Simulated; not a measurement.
# C2H5AlF: results and run times by method

C2H5AlF has 9 atoms, and is taken here with a charge of +1 and with spin multiplicity 1. A run at the r²SCAN-D4/def2-SVP level (85 basis functions) needed 2.3 s, on 2 threads of an Intel Xeon at 2.5 GHz (Skylake/Cascade Lake). Every run below took under ten seconds.

Neighbour distances include: Al–F 1.62 Å, Al–C 2.30 to 2.39 Å, C–C 1.36 Å, Al–H 1.49 Å. Single points, computed with an electronic-structure code. Each run used 2 threads of an Intel Xeon at 2.5 GHz (Skylake/Cascade Lake).

| Method | Basis | Energy (hartree) | Wall time | Notes |
| --- | --- | --- | --- | --- |
| r²SCAN-D4 | def2-SVP (85 functions) | −420.91250 | 2.3 s | no search from other starts |
| HF | STO-3G (29 functions) | −414.60044 | 0.41 s |  |

No cost ratio is given, since the runs differ in settings.

The r²SCAN-D4/def2-SVP run was launched with `dft run input.yaml --threads 2 --pin off --max-ram 4350MiB --events-out events.jsonl --progress --plain --runs-dir runs`.

Times are wall-clock times, each measured once on a shared host, where other jobs can slow it. The times of the program are those of a development build of December 2026. Unless noted, its times include a search for a lower state from other starts. Results belong to these settings; their convergence is not shown here.
